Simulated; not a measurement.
# The cost of calculations on SiICl2

SiICl2 has 4 atoms, and is taken here with a charge of −1 and with spin multiplicity 1. A run at the CCSD(T)/def2-SVPD level (113 basis functions) needed 34 s, on 1 thread of an AMD EPYC 9R45 (Zen 5). Every run below took under a minute.

Neighbour distances: Si–I 2.44 Å, Si–Cl 2.05 Å. Single points, run with an electronic-structure code. Settings: def2-SVPD (113 functions); core potential. Each one ran with 1 thread of an AMD EPYC 9R45 (Zen 5).

| Method | Energy (hartree) | Correlation energy (hartree) | HOMO–LUMO gap (eV) | Wall time | Notes |
| --- | --- | --- | --- | --- | --- |
| PBE | −1506.86678 | – | 2.26 | 4.5 s |  |
| SVWN5 | −1502.89243 | – | 2.26 | 3.3 s |  |
| r²SCAN | −1507.43428 | – | 2.65 | 11 s |  |
| HF | −1504.36385 | – | 6.77 | 2.7 s |  |
| MP2 | −1504.88299 | −0.51914 | – | 3.3 s | 19 frozen orbitals |
| CCSD(T) | −1504.93541 | −0.57156 | – | 34 s | 19 frozen orbitals |

At the same numerical settings on the same kind of machine, r²SCAN took about 2.3 times as long as PBE, and MP2 about 0.73 times. A ratio under one can come from fewer iterations or a quieter host. No ratio to PBE is drawn for CCSD(T), since the runs differ in settings. The highest filled level lies above zero in at least one run, where the extra charge is then held only by the finite basis. MP2 gives 91 % of the correlation energy of CCSD(T).

Another geometry was used too. Neighbour distances: Si–I 2.52 Å, Si–Cl 1.90 to 2.10 Å. The geometry need not be a minimum. Single point with forces, computed with an electronic-structure code. Settings: ANO-RCC-VTZP (170 functions). B97 took 6.5 s on 4 threads of an AMD EPYC 9R45 (Zen 5). Result: energy −8328.89844 hartree.

The CCSD(T)/def2-SVPD run was launched with `dft run run.yaml --threads 1 --pin off --max-ram 2610MiB --events-out events.jsonl --progress --plain --runs-dir runs`.

Each time is the wall time of a single run on a host shared with other jobs, which makes it rough. The times of the program are those of a development build of December 2026. Unless noted, its times include a search for a lower state from other starts. The results hold for the settings shown, and need not be converged.
